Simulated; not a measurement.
# The cost of calculations on CH6N2O2

CH6N2O2 has 11 atoms, and is taken here as neutral and with spin multiplicity 1. A run at the CCSD(T)/def2-TZVPP level (239 basis functions) took 2.4 min, on 4 threads of a virtual AMD Turin. Every run below took under five minutes.

Neighbour distances: C–O 1.35 Å, C–N 1.27 to 1.37 Å, O–H 0.96 to 0.98 Å, N–H 1.01 to 1.02 Å. No bond of normal length joins H2O and CH4N2O, which come within 1.84 Å. The geometry need not be a minimum. Single points, computed with an electronic-structure code. Each run used 4 threads of a virtual AMD Turin.

| Method | Basis | Energy (hartree) | Correlation energy (hartree) | HOMO–LUMO gap (eV) | Wall time | Notes |
| --- | --- | --- | --- | --- | --- | --- |
| BLYP-D4 | def2-TZVPP (239 functions) | −301.76254 | – | – | 2.5 s |  |
| PBE-D4 | def2-TZVPP (239 functions) | −301.49300 | – | – | 2.4 s |  |
| B97M-V | def2-TZVPP (239 functions) | −301.75362 | – | – | 6.0 s |  |
| r²SCAN-D4 | def2-TZVPP (239 functions) | −301.66665 | – | – | 2.9 s |  |
| HF | STO-3G (31 functions) | −295.97614 | – | – | 0.25 s |  |
| B3LYP-D4 | def2-TZVPP (239 functions) | −301.83711 | – | – | 2.5 s |  |
| PBE0-D4 | def2-TZVPP (239 functions) | −301.49471 | – | 7.92 | 2.8 s |  |
| ωB97M-V | def2-TZVPP (239 functions) | −301.71703 | – | – | 5.5 s |  |
| PBE-QIDH | def2-TZVPP (239 functions) | −301.44630 | – | – | 6.5 s | 5 frozen orbitals |
| MP2 | def2-QZVPP (465 functions) | −301.30488 | −1.16071 | – | 19 s | 5 frozen orbitals |
| RPA@PBE | def2-TZVPP (239 functions) | −301.74215 | −1.66924 | – | 6.0 s | 5 frozen orbitals |
| CCSD(T) | def2-TZVPP (239 functions) | −301.27130 | −1.14125 | – | 2.4 min | 5 frozen orbitals |

At the same numerical settings on the same kind of machine, PBE-QIDH/def2-TZVPP took about 2.7 times as long as PBE-D4/def2-TZVPP, RPA@PBE/def2-TZVPP about 2.5 times and CCSD(T)/def2-TZVPP about 61 times. No ratio to PBE-D4/def2-TZVPP is drawn for MP2/def2-QZVPP, since the runs differ in settings.

The CCSD(T)/def2-TZVPP run was launched with `dft run in.yaml --threads 4 --pin off --events-out ev --progress --plain --max-ram 9574MiB`.

Each time is the wall time of a single run on a shared host, where other jobs can slow it. The program was a development build of December 2026, and later builds may differ in speed. Unless noted, its times include a search for a lower state from other starts. The results hold for the settings shown, and need not be converged.
